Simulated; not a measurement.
# How long does CCSD(T) take for C4H6O?

C4H6O (SMILES CC(C)=C=O) has 11 atoms, and is taken here as neutral and with spin multiplicity 1. A run at the CCSD(T)/def2-SVP level (100 basis functions) took 3.9 s, on 4 threads of an Arm Neoverse V1. Every run below took under a minute.

Neighbour distances at the start: C–O 1.18 Å, C–C 1.33 to 1.51 Å, C–H 1.11 Å. Geometry optimisations, run with an electronic-structure code.

| Method | Basis | Energy (hartree) | Dipole (D) | Wall time | Hardware |
| --- | --- | --- | --- | --- | --- |
| LDA | def2-SVP (100 functions) | −229.05702 | 1.82 | 2.3 s | 4 threads, Intel Xeon Platinum 8488C (Sapphire Rapids) |
| r²SCAN-D4 | def2-TZVPP (239 functions) | −231.18967 | 2.03 | 21 s | 4 threads, Arm Neoverse V2 |
| HF | 6-31G* (87 functions) | −229.79467 | 2.17 | 2.8 s | 4 threads, Intel Xeon Platinum 8488C (Sapphire Rapids) |
| B3LYP-D4 | def2-TZVPP (239 functions) | −231.33990 | 2.06 | 19 s | 4 threads, Arm Neoverse V2 |
| PBE0-D4 | def2-TZVPP (239 functions) | −231.05316 | 2.01 | 15 s | 4 threads, Intel Xeon Platinum 8375C (Ice Lake) |

No ratio to LDA/def2-SVP is drawn for r²SCAN-D4/def2-TZVPP, B3LYP-D4/def2-TZVPP or PBE0-D4/def2-TZVPP, since the runs differ in hardware and settings.

Another geometry was used too. Neighbour distances: C–O 1.17 Å, C–C 1.32 to 1.51 Å, C–H 1.10 Å. Single points, computed with an electronic-structure code. Each one ran with 4 threads of an Arm Neoverse V1.

| Method | Basis | Energy (hartree) | Correlation energy (hartree) | Wall time | Notes |
| --- | --- | --- | --- | --- | --- |
| MP2 | def2-TZVPP (239 functions) | −230.77227 | −0.88697 | 2.5 s | 5 frozen orbitals |
| CCSD(T) | def2-SVP (100 functions) | −230.41396 | −0.79216 | 3.9 s | 5 frozen orbitals |

No cost ratio is given, since the runs differ in settings.

The CCSD(T)/def2-SVP run was launched with `dft run input.yaml --threads 4 --pin off --max-ram 8700MiB --events-out events.jsonl --progress --plain --runs-dir runs`.

Each time is the wall time of a single run on a host shared with other jobs, which makes it rough. The times of the program are those of a development build of December 2026. Unless noted, its times include a search for a lower state from other starts. The results hold for the settings shown, and need not be converged.
